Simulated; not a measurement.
# C8H14O2 at 11 levels of theory: results, times and hardware

C8H14O2 (SMILES CCCC(C(C)=O)C(C)=O) has 24 atoms, and is taken here as neutral and with spin multiplicity 1. A run at the CCSD(T)/def2-TZVPP level (506 basis functions) took 67 s, on one NVIDIA H100 GPU and 4 threads of an AMD EPYC 7R13 (Zen 3). Every run below took under five minutes.

Neighbour distances: C–O 1.21 Å, C–C 1.50 to 1.53 Å, C–H 1.09 to 1.10 Å. Single points, computed with an electronic-structure code. Hardware for each run: one NVIDIA H100 GPU and 4 threads of an AMD EPYC 7R13 (Zen 3).

| Method | Basis | Energy (hartree) | Correlation energy (hartree) | HOMO–LUMO gap (eV) | Dipole (D) | Wall time | Notes |
| --- | --- | --- | --- | --- | --- | --- | --- |
| LDA | def2-TZVPP (506 functions) | −459.90612 | – | 3.22 | – | 3.5 s |  |
| revPBE-D4 | def2-TZVPP (506 functions) | −463.83810 | – | 3.33 | – | 3.9 s |  |
| B97M-V | def2-TZVPP (506 functions) | −463.88732 | – | 4.06 | – | 3.6 s |  |
| r²SCAN-D4 | def2-TZVPP (506 functions) | −463.65681 | – | 3.78 | 1.48 | 6.0 s | also forces |
| BHLYP-D4 | def2-TZVPP (506 functions) | −463.66144 | – | 8.66 | – | 3.3 s |  |
| HSE06-D4 | def2-TZVPP (506 functions) | −463.36148 | – | 5.13 | – | 3.5 s |  |
| PBE0-D4 | def2-TZVPP (506 functions) | −463.38880 | – | 5.92 | – | 3.5 s |  |
| B2PLYP | def2-TZVPP (506 functions) | −463.52382 | – | – | – | 7.5 s | 10 frozen orbitals |
| MP2 | def2-QZVPP (990 functions) | −462.96329 | −1.93521 | – | – | 8.5 s | 10 frozen orbitals |
| RPA@PBE | def2-TZVPP (506 functions) | −463.83365 | −2.93531 | – | – | 6.0 s | 10 frozen orbitals |
| CCSD(T) | def2-TZVPP (506 functions) | −462.96965 | −1.96244 | – | – | 67 s | 10 frozen orbitals |

No ratio to LDA/def2-TZVPP is drawn for the higher levels, because of different settings or a GPU on a shared host.

The CCSD(T)/def2-TZVPP run was launched with `dft run in.yaml --threads 4 --pin off --events-out ev --progress --plain --max-ram 63488MiB --backend cuda --devices 0, --max-vram 37GiB`.

Times are wall-clock times, each measured once on a shared host, where other jobs can slow it. Other jobs may have used the GPU too. The program was a development build of December 2026, and later builds may differ in speed. Unless noted, its times include a search for a lower state from other starts. The results hold for the settings shown, and need not be converged.
